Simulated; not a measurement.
# What PBE and CCSD(T) cost for B4N3

B4N3 has 7 atoms, and is taken here with a charge of +1 and with spin multiplicity 1. A run at the CCSD(T)/def2-TZVPP level (217 basis functions) finished in 50 s, on 4 threads of an AMD EPYC 7R43 (Zen 3), building on an earlier run. Every run below took under a minute.

Neighbour distances: B–N 1.29 to 1.36 Å, B–B 1.65 to 2.07 Å. Single points, run with an electronic-structure code. Settings: no search from other starts. Each run used 4 threads of an AMD EPYC 7R43 (Zen 3).

| Method | Basis | Energy (hartree) | Correlation energy (hartree) | HOMO–LUMO gap (eV) | Wall time | Notes |
| --- | --- | --- | --- | --- | --- | --- |
| PBE-D4 | def2-TZVP (217 functions) | −263.17325 | – | 4.27 | 1.5 s | started from an earlier run; also forces |
| r²SCAN-D4 | def2-TZVP (217 functions) | −263.35719 | – | 4.72 | 2.0 s | started from an earlier run |
| HF | 6-31G (63 functions) | −261.71480 | – | 12.79 | 0.30 s |  |
| PBE0-D4 | def2-TZVP (217 functions) | −263.18097 | – | 6.40 | 2.0 s | started from an earlier run |
| r²SCAN0-D4 | def2-TZVP (217 functions) | −263.31965 | – | 6.69 | 2.5 s | started from an earlier run |
| r²SCANh-D4 | def2-TZVP (217 functions) | −263.34163 | – | 5.51 | 2.5 s | started from an earlier run |
| B2PLYP | def2-TZVP (217 functions) | −263.29827 | – | – | 3.1 s | 7 frozen orbitals; started from an earlier run |
| MP2 | def2-TZVP (217 functions) | −262.85552 | −0.88702 | – | 2.0 s | 7 frozen orbitals; started from an earlier run |
| RPA@PBE | def2-TZVP (217 functions) | −263.29031 | −1.39114 | – | 3.1 s | 7 frozen orbitals; started from an earlier run |
| CCSD(T) | def2-TZVPP (217 functions) | −262.91535 | −0.94684 | – | 50 s | 7 frozen orbitals; started from an earlier run |

No ratio to PBE-D4/def2-TZVP is drawn for the higher levels, since the runs differ in settings.

The CCSD(T)/def2-TZVPP run was launched with `dft run in.yaml --threads 4 --pin off --events-out ev --progress --plain --max-ram 4787MiB`.

Times are wall-clock times, each measured once on a shared host, where other jobs can slow it. The times of the program are those of a development build of December 2026. Results belong to these settings; their convergence is not shown here.
